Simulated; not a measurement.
Timings for C2H10BNSi: ωB97X-V and revPBE0

C2H10BNSi has 15 atoms, and is taken here as neutral and with spin multiplicity 3, which need not be its ground state. A run at the revPBE0-D3(BJ)-ATM/aug-cc-pVDZ level (209 basis functions) took 17 s, on 4 threads of an Arm Neoverse V1. Every run below took under five minutes.

Neighbour distances include: B–Si 1.99 Å, C–N 1.24 Å, C–C 1.48 Å, B–C 1.60 Å. No bond of normal length joins C2H9BNSi and H, which come within 1.42 Å. The geometry need not be a minimum. Single point with forces, run with an electronic-structure code. Settings: aug-cc-pVDZ (209 functions); unrestricted. revPBE0-D3(BJ)-ATM took 17 s on 4 threads of an Arm Neoverse V1. Result: energy −450.92479 hartree, dipole 2.39 D.

Another geometry was used too. Neighbour distances include: B–Si 2.05 Å, C–N 1.37 Å, C–C 1.51 Å, B–C 1.49 Å. The geometry need not be a minimum. Single point with forces, run with an electronic-structure code. Settings: 6-31++G** (154 functions); unrestricted. ωB97X-V took 87 s on 4 threads of an Arm Neoverse V1. Result: energy −451.06578 hartree, dipole 2.36 D.

The revPBE0-D3(BJ)-ATM/aug-cc-pVDZ run was launched with:
    dft run in.yaml --threads 4 --pin off --events-out ev --progress --plain --max-ram 10444MiB

Each time is the wall time of a single run on a host shared with other jobs, which makes it rough. The program was a development build of December 2026, and later builds may differ in speed. Unless noted, its times include a search for a lower state from other starts. Results belong to these settings; their convergence is not shown here.
